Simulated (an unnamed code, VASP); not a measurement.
Timings for ThCl4: PBE and r²SCAN

The system is a crystal of composition ThCl4. A run at the r²SCAN level (10 atoms, 5×5×5 k mesh) finished in 37 min in VASP, with 1 MPI rank on an Intel Xeon (Emerald Rapids).

Starting cell: 10 atoms, space group I4_1/amd, edges of 7.271 Å, angles of 106.8°, 106.8° and 115°, 29.38 Å³ per atom. Relaxation at fixed volume, computed with the unnamed code. Settings: plane waves to 420 eV with PAW; a 4×4×4 k mesh; no spin polarisation. PBE result: gap 3.68 eV.

Another cell: 10 atoms, space group I4_1/amd, edges of 7.130 Å, angles of 106.2°, 106.2° and 116.1°, 27.61 Å³ per atom. Single point with forces and stress, run with VASP 6.6.1. Settings: plane waves to 800 eV with PAW (Cl, Th); a 5×5×5 k mesh; no spin polarisation. r²SCAN took 37 min with 1 MPI rank on an Intel Xeon (Emerald Rapids). Result: gap 5.20 eV, pressure 9.6 GPa, largest force 2.842 eV/Å.

The forces show that the atoms are well away from equilibrium. The time of r²SCAN includes a first step with PBE, which took 10 min.

Each step of the r²SCAN run was launched with:
    mpirun -np 1 vasp_std > vasp.out

Each time is the wall time of a single run on a host shared with other jobs, which makes it rough. The unnamed code was a development build of December 2026. Gaps are read on the k mesh, which can miss the band edges. The results hold for the settings shown, and need not be converged.
